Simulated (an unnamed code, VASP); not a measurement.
# How long does r²SCAN take for CaTiF6?

The system is a crystal of composition CaTiF6. A relaxation of cell and atoms at the r²SCAN+rVV10 level (8 atoms, 8×4×4 k mesh) finished in 2.0 min in the unnamed code, on 4 threads of an Arm Neoverse V1.

Starting cell: 8 atoms, space group Amm2, edges of 3.081, 6.412 and 6.412 Å, angles of 62.9°, 90° and 90°, 14.09 Å³ per atom. Relaxation of cell and atoms, run with the unnamed code. Settings: plane waves to 500 eV with PAW; an 8×4×4 k mesh; no spin polarisation. r²SCAN+rVV10 took 2.0 min on 4 threads of an Arm Neoverse V1. Result: relaxed volume 12.66 Å³/atom, gap 2.32 eV.

The cell is the same as at the start above. Single point with forces and stress, computed with VASP 6.6.1. Settings: plane waves to 600 eV with PAW (Ca_sv, F, Ti_sv); a 6×4×4 k mesh; no spin polarisation; PBEsol. Result: gap 2.07 eV, pressure 0.4 GPa, largest force 0.110 eV/Å.

A busy host probably lengthened the run of PBEsol.

The r²SCAN+rVV10 run was launched with `dft run input.yaml --threads 4 --pin off --max-ram 4608MiB --backend cpu --events-out ev --progress --plain --runs-dir out`.

Times are wall-clock times, each measured once on a shared host, where other jobs can slow it. The unnamed code was a development build of December 2026, and later builds may differ in speed. Gaps are read on the k mesh, which can miss the band edges. Results belong to these settings; their convergence is not shown here.
